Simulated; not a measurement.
# BSiNH2ClF: results and run times by method

BSiNH2ClF (SMILES FBN=[SiH]Cl) has 7 atoms, and is taken here as neutral and with spin multiplicity 1. A run at the r²SCAN-D4/def2-SVP level (88 basis functions) took 2.2 s, on 1 thread of an Arm Neoverse V2. Every run below took under ten seconds.

Neighbour distances include: Si–Cl 1.99 Å, Si–N 1.61 Å, B–F 1.34 Å, B–N 1.39 Å. Single points, run with an electronic-structure code. Hardware for each run: 1 thread of an Arm Neoverse V2.
- r²SCAN-D4 (def2-SVP, 88 functions; no search from other starts): 2.2 s; energy −929.93380 hartree
- HF (STO-3G, 35 functions): 0.18 s; energy −917.57073 hartree

No ratio is drawn from the two times, since the runs differ in settings.

The r²SCAN-D4/def2-SVP run was launched with `dft run input.yaml --threads 1 --pin off --max-ram 2610MiB --events-out events.jsonl --progress --plain --runs-dir runs`.

Times are wall-clock times, each measured once on a host shared with other jobs, which makes it rough. The program was a development build of December 2026, and later builds may differ in speed. Unless noted, its times include a search for a lower state from other starts. The results hold for the settings shown, and need not be converged.
